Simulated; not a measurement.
# CH3AuF3OP at 11 levels of theory: results, times and hardware

CH3AuF3OP (SMILES C[O][Au-][P+](F)(F)F) has 10 atoms, and is taken here as neutral and with spin multiplicity 1. A run at the CCSD(T)/def2-SVP level (135 basis functions) finished in 37 s, on 4 threads of an Arm Neoverse V2.

Neighbour distances include: Au–P 2.15 Å, Au–O 1.94 Å, P–F 1.55 Å, C–O 1.40 Å. Single points, computed with an electronic-structure code. Settings: core potential. Hardware for each run: 4 threads of an Arm Neoverse V2.

| Method | Basis | Energy (hartree) | Correlation energy (hartree) | HOMO–LUMO gap (eV) | Dipole (D) | Wall time | Notes |
| --- | --- | --- | --- | --- | --- | --- | --- |
| LDA | def2-TZVPP (295 functions) | −887.86609 | – | 3.35 | – | 1.6 s |  |
| revPBE-D4 | def2-TZVPP (295 functions) | −891.99162 | – | 3.44 | – | 2.6 s |  |
| B97M-V | def2-TZVPP (295 functions) | −891.85426 | – | 3.79 | – | 13 s |  |
| r²SCAN-D4 | def2-TZVPP (295 functions) | −891.95438 | – | 3.84 | 2.64 | 6.5 s | also forces |
| HSE06-D4 | def2-TZVPP (295 functions) | −891.52541 | – | 4.71 | – | 4.6 s |  |
| PBE0-D4 | def2-TZVPP (295 functions) | −891.55009 | – | 5.47 | – | 4.5 s |  |
| r²SCANh-D4 | def2-TZVPP (295 functions) | −891.90127 | – | 4.61 | – | 7.5 s |  |
| PBE-QIDH | def2-TZVPP (295 functions) | −891.29133 | – | – | – | 8.5 s | 10 frozen orbitals |
| MP2 | def2-TZVPP (295 functions) | −890.59925 | −1.96509 | – | – | 5.5 s | 10 frozen orbitals |
| RPA@PBE | def2-TZVPP (295 functions) | −891.34605 | −2.82648 | – | – | 9.0 s | 10 frozen orbitals |
| CCSD(T) | def2-SVP (135 functions) | −889.35311 | −1.41357 | – | – | 37 s | 10 frozen orbitals |

At the same numerical settings on the same kind of machine, PBE-QIDH/def2-TZVPP took about 5.2 times as long as LDA/def2-TZVPP, MP2/def2-TZVPP about 3.3 times and RPA@PBE/def2-TZVPP about 5.5 times. No ratio to LDA/def2-TZVPP is drawn for r²SCAN-D4/def2-TZVPP or CCSD(T)/def2-SVP, since the runs differ in settings.

The CCSD(T)/def2-SVP run was launched with `dft run in.yaml --threads 4 --pin off --events-out ev --progress --plain --max-ram 11315MiB`.

Times are wall-clock times, each measured once on a host shared with other jobs, which makes it rough. The times of the program are those of a development build of December 2026. Unless noted, its times include a search for a lower state from other starts. Results belong to these settings; their convergence is not shown here.
